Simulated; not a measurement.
# What B3LYP5 and PBE0 cost for Si2NH5Cl

Si2NH5Cl has 9 atoms, and is taken here with a charge of −1 and with spin multiplicity 1. A run at the PBE0/def2-TZVPD level (214 basis functions) took 2.3 s, on 2 threads of an Intel Xeon 6975P-C (Granite Rapids). Every run below took under ten seconds.

Neighbour distances: Si–Cl 2.09 Å, Si–N 1.73 to 1.76 Å, Si–H 1.48 to 1.50 Å, N–H 1.02 Å. Single point, computed with an electronic-structure code. Settings: def2-TZVPD (214 functions); no search from other starts. PBE0 took 2.3 s on 2 threads of an Intel Xeon 6975P-C (Granite Rapids). Result: energy −1096.61256 hartree.

Another geometry was used too. Neighbour distances: Si–Cl 2.06 Å, Si–N 1.71 to 1.74 Å, Si–H 1.48 to 1.49 Å, N–H 1.01 Å. Single point, run with an electronic-structure code. Settings: aug-pcseg-2 (311 functions). B3LYP5 took 5.5 s on 4 threads of an Intel Xeon 6975P-C (Granite Rapids). Result: energy −1096.94736 hartree.

The PBE0/def2-TZVPD run was launched with `dft run input.yaml --threads 2 --pin off --max-ram 4350MiB --events-out events.jsonl --progress --plain --runs-dir runs`.

Each time is the wall time of a single run on a shared host, where other jobs can slow it. The program was a development build of December 2026, and later builds may differ in speed. Unless noted, its times include a search for a lower state from other starts. The results hold for the settings shown, and need not be converged.
